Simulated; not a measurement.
# Rh3Al at 2 levels of theory: results, times and hardware

The system is a crystal of composition Rh3Al. A run at the r²SCAN level (8 atoms, 6×6×8 k mesh) took 36 s, on 1 thread of an Arm Neoverse V1. Every run below took under five minutes.

Cell: 8 atoms, space group P6_3/mmc, edges of 5.445, 5.445 and 4.361 Å, angles of 90°, 90° and 120°, 14.00 Å³ per atom. Single points with forces and stress, run with an electronic-structure code. Settings: a 6×6×8 k mesh; no spin polarisation. Hardware for each run: 1 thread of an Arm Neoverse V1.
- PBE (plane waves to 420 eV with PAW; also bands on a path, DOS, Bader charges, populations and fields on a grid): 1.9 min; no gap, pressure 0.0 GPa, largest force 0.002 eV/Å
- r²SCAN (plane waves to 500 eV with PAW): 36 s; no gap, pressure −5.3 GPa, largest force 0.044 eV/Å

No ratio is drawn from the two times, since the runs differ in settings.

The r²SCAN run was launched with `dft run input.yaml --threads 1 --pin off --max-ram 2560MiB --backend cpu --events-out ev --progress --plain --runs-dir out`.

Each time is the wall time of a single run on a host shared with other jobs, which makes it rough. The program was a development build of December 2026, and later builds may differ in speed. Results belong to these settings; their convergence is not shown here.
